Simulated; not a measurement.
How long does CCSD(T) take for C4H6O2?

C4H6O2 (SMILES CC(=O)C(C)=O) has 12 atoms, and is taken here as neutral and with spin multiplicity 3, which need not be its ground state. A run at the CCSD(T)/def2-SVP level (114 basis functions) needed 2.2 min, on 1 thread of an AMD EPYC 9R45 (Zen 5). Every run below took under five minutes.

Neighbour distances: C–O 1.20 Å, C–C 1.49 to 1.54 Å, C–H 1.09 Å. Single points, run with an electronic-structure code. Settings: def2-SVP (114 functions); unrestricted.

Method   Energy (hartree)  Correlation energy (hartree)  Wall time  Hardware                         Notes
PBE      −305.81876        –                             5.7 s      1 thread, AMD EPYC 9R45 (Zen 5)
SVWN5    −303.66509        –                             3.3 s      1 thread, AMD EPYC 9R45 (Zen 5)
r²SCAN   −306.00641        –                             11 s       1 thread, AMD EPYC 9R45 (Zen 5)
HF       −304.36638        –                             10 s       1 thread, AMD EPYC 9R45 (Zen 5)
B3LYP    −306.16762        –                             7.8 s      1 thread, AMD EPYC 9R45 (Zen 5)
PBE0     −305.82029        –                             9.0 s      1 thread, AMD EPYC 9R45 (Zen 5)
MP2      −305.21553        −0.84914                      6.9 s      1 thread, AMD EPYC 9R45 (Zen 5)  6 frozen orbitals
RPA@PBE  −305.72227        −1.43931                      7.2 s      1 thread, Arm Neoverse V2        6 frozen orbitals; density fitting
CCSD(T)  −305.31957        −0.95318                      2.2 min    1 thread, AMD EPYC 9R45 (Zen 5)  6 frozen orbitals

No ratio to PBE is drawn for the higher levels, because of different hardware or settings or searches for a lower state. MP2 gives 89 % of the correlation energy of CCSD(T). The T1 diagnostic reaches 0.048, so coupled cluster is less dependable here than usual.

The CCSD(T) run was launched with:
    dft run run.yaml --threads 1 --pin off --max-ram 3480MiB --events-out events.jsonl --progress --plain --runs-dir runs

Times are wall-clock times, each measured once on a host shared with other jobs, which makes it rough. The program was a development build of December 2026, and later builds may differ in speed. Unless noted, its times include a search for a lower state from other starts. The results hold for the settings shown, and need not be converged.
